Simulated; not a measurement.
# The cost of calculations on Ca2Cd3F10

The system is an interface cell of composition Ca2Cd3F10. A relaxation of the atoms and part of the cell at the r²SCAN level (15 atoms, 9×9×2 k mesh) needed 4.8 min, on 8 threads of an Intel Xeon at 2.7 GHz. Every run below took under ten minutes.

Starting cell: 15 atoms, edges of 3.810, 3.810 and 15.311 Å, angles of 90°, 90° and 120°. Relaxation of the atoms and part of the cell, run with an electronic-structure code. Further output: populations and fields on a grid. Settings: plane waves to 500 eV with PAW; a 9×9×2 k mesh; no spin polarisation. r²SCAN took 4.8 min on 8 threads of an Intel Xeon at 2.7 GHz. Result: gap 4.11 eV.

Another structure of this composition, at the start: 15 atoms, edges of 3.746, 3.746 and 15.085 Å, angles of 90°, 90° and 120°. Relaxation of the atoms and part of the cell, run with an electronic-structure code. Further output: populations and fields on a grid. Settings: plane waves to 420 eV with PAW; a 9×9×2 k mesh; no spin polarisation. LDA took 6.2 min on 4 threads of an AMD EPYC (Zen 3). Result: gap 3.32 eV.

The r²SCAN run was launched with `dft run input.yaml --threads 8 --pin off --max-ram 20480MiB --backend cpu --events-out ev --progress --plain --runs-dir out`.

Times are wall-clock times, each measured once on a host shared with other jobs, which makes it rough. The times of the program are those of a development build of December 2026. Gaps lie between the cell's highest filled and lowest empty level on the k mesh. Results belong to these settings; their convergence is not shown here.
